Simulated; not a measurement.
C3H6N2SSi: results and run times by method

C3H6N2SSi (SMILES [SiH3]c1n[nH]cc1S) has 13 atoms, and is taken here as neutral and with spin multiplicity 1. A run at the CCSD(T)/def2-SVP level (136 basis functions) took 12 s, on 2 threads of an Intel Xeon 6975P-C (Granite Rapids). Every run below took under a minute.

Neighbour distances include: C–S 1.76 Å, Si–C 1.87 Å, N–N 1.33 Å, C–N 1.34 to 1.36 Å. Single points, computed with an electronic-structure code. Each one ran with 2 threads of an Intel Xeon 6975P-C (Granite Rapids).

Method   Basis                       Energy (hartree)  Correlation energy (hartree)  Wall time  Notes
MP2      def2-TZVPP (323 functions)  −913.70655        −1.18511                      9.9 s      15 frozen orbitals
CCSD(T)  def2-SVP (136 functions)    −913.07352        −1.04697                      12 s       15 frozen orbitals

No ratio is drawn from the two times, since the runs differ in settings.

Another geometry was used too. Neighbour distances include: C–S 1.76 Å, Si–C 1.87 Å, N–N 1.33 Å, C–N 1.32 to 1.35 Å. Single point, run with an electronic-structure code. Settings: def2-SVP (136 functions); no search from other starts. r²SCAN-D4 took 1.6 s on 2 threads of an Intel Xeon 6975P-C (Granite Rapids). Result: energy −914.52427 hartree, HOMO–LUMO gap 4.76 eV.

The CCSD(T)/def2-SVP run was launched with:
    dft run input.yaml --threads 2 --pin off --max-ram 5220MiB --events-out events.jsonl --progress --plain --runs-dir runs

Each time is the wall time of a single run on a shared host, where other jobs can slow it. The times of the program are those of a development build of December 2026. Unless noted, its times include a search for a lower state from other starts. The results hold for the settings shown, and need not be converged.
